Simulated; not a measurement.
What PBE and HSE06 cost for Al15GeN16

The system is a supercell of composition Al15GeN16. A run at the HSE06 level (32 atoms, 1×1×1 shifted k mesh) took 32 s, on one NVIDIA H100 GPU and 2 threads of an AMD EPYC 7R13 (Zen 3), building on an earlier run. Every run below took under a minute.

Cell: 32 atoms, edges of 6.260, 6.260 and 10.035 Å, angles of 90°, 90° and 120°, 10.64 Å³ per atom. Single points with forces, computed with an electronic-structure code. Settings: a 1×1×1 shifted k mesh; spin-polarised; total moment held. Hardware for each run: one NVIDIA H100 GPU and 2 threads of an AMD EPYC 7R13 (Zen 3).

Method  Basis                         Gap (eV)  Largest force (eV/Å)  Net moment (μB)  Wall time  Notes
PBE     PAW (an earlier set), 550 eV  0.62      0.035                 1.00             12 s
r²SCAN  PAW (an earlier set), 500 eV  1.13      0.173                 1.00             15 s
HSE06   PAW (an earlier set), 420 eV  1.74      0.270                 1.00             32 s       started from an earlier run; also populations, field gradients and analysis of states

No ratio to PBE is drawn for r²SCAN or HSE06, since the runs differ in settings. At one k point in this cell, the results of HSE06 may be off.

Each time is the wall time of a single run on a shared host, where other jobs can slow it. Other jobs may have used the GPU too. The program was a development build of December 2026, and later builds may differ in speed. With spin, its times can include a search for a lower state. Gaps lie between the cell's highest filled and lowest empty level on the k mesh. The 1×1×1 mesh is coarse, and a denser one would cost more. Results belong to these settings; their convergence is not shown here.
